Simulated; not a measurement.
# CHCl2FGe: results and run times by method

CHCl2FGe (SMILES [F][Ge]([Cl])=[CH]Cl) has 6 atoms, and is taken here as neutral and with spin multiplicity 1. A run at the r²SCAN-D4/def2-SVP level (101 basis functions) finished in 1.9 s, on 1 thread of an Intel Xeon 6975P-C (Granite Rapids).

Neighbour distances include: Ge–Cl 2.13 Å, Ge–F 1.81 Å, Ge–C 2.00 Å, C–Cl 1.67 Å. Single points, run with an electronic-structure code. Each one ran with 1 thread of an Intel Xeon 6975P-C (Granite Rapids).

| Method | Basis | Energy (hartree) | HOMO–LUMO gap (eV) | Wall time | Notes |
| --- | --- | --- | --- | --- | --- |
| r²SCAN-D4 | def2-SVP (101 functions) | −3135.16528 | 1.71 | 1.9 s | no search from other starts |
| HF | STO-3G (47 functions) | −3096.86716 | – | 0.30 s |  |

No ratio is drawn from the two times, since the runs differ in settings.

The r²SCAN-D4/def2-SVP run was launched with `dft run input.yaml --threads 1 --pin off --max-ram 2610MiB --events-out events.jsonl --progress --plain --runs-dir runs`.

Times are wall-clock times, each measured once on a host shared with other jobs, which makes it rough. The program was a development build of December 2026, and later builds may differ in speed. Unless noted, its times include a search for a lower state from other starts. The results hold for the settings shown, and need not be converged.
